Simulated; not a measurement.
The cost of calculations on C3H5NSSi

C3H5NSSi (SMILES [SiH3]c1cscn1) has 11 atoms, and is taken here as neutral and with spin multiplicity 1. A run at the CCSD(T)/def2-SVP level (117 basis functions) needed 6.9 s, on 2 threads of an Intel Xeon 6975P-C (Granite Rapids). Every run below took under ten seconds.

Neighbour distances include: C–S 1.73 to 1.75 Å, Si–C 1.88 Å, C–N 1.30 to 1.39 Å, C–C 1.38 Å. Single points, computed with an electronic-structure code. Each run used 2 threads of an Intel Xeon 6975P-C (Granite Rapids).

Method   Basis                       Energy (hartree)  Correlation energy (hartree)  Wall time  Notes
MP2      def2-TZVPP (278 functions)  −858.46321        −0.97248                      6.3 s      14 frozen orbitals
CCSD(T)  def2-SVP (117 functions)    −857.92056        −0.86631                      6.9 s      14 frozen orbitals

No ratio is drawn from the two times, since the runs differ in settings.

Another geometry was used too. Neighbour distances include: C–S 1.72 to 1.74 Å, Si–C 1.88 Å, C–N 1.28 to 1.36 Å, C–C 1.36 Å. Single point, run with an electronic-structure code. Settings: def2-SVP (117 functions); no search from other starts. r²SCAN-D4 took 1.2 s on 2 threads of an Intel Xeon 6975P-C (Granite Rapids). Result: energy −859.25270 hartree, HOMO–LUMO gap 4.93 eV.

The CCSD(T)/def2-SVP run was launched with:
    dft run input.yaml --threads 2 --pin off --max-ram 5220MiB --events-out events.jsonl --progress --plain --runs-dir runs

Each time is the wall time of a single run on a shared host, where other jobs can slow it. The times of the program are those of a development build of December 2026. Unless noted, its times include a search for a lower state from other starts. Results belong to these settings; their convergence is not shown here.
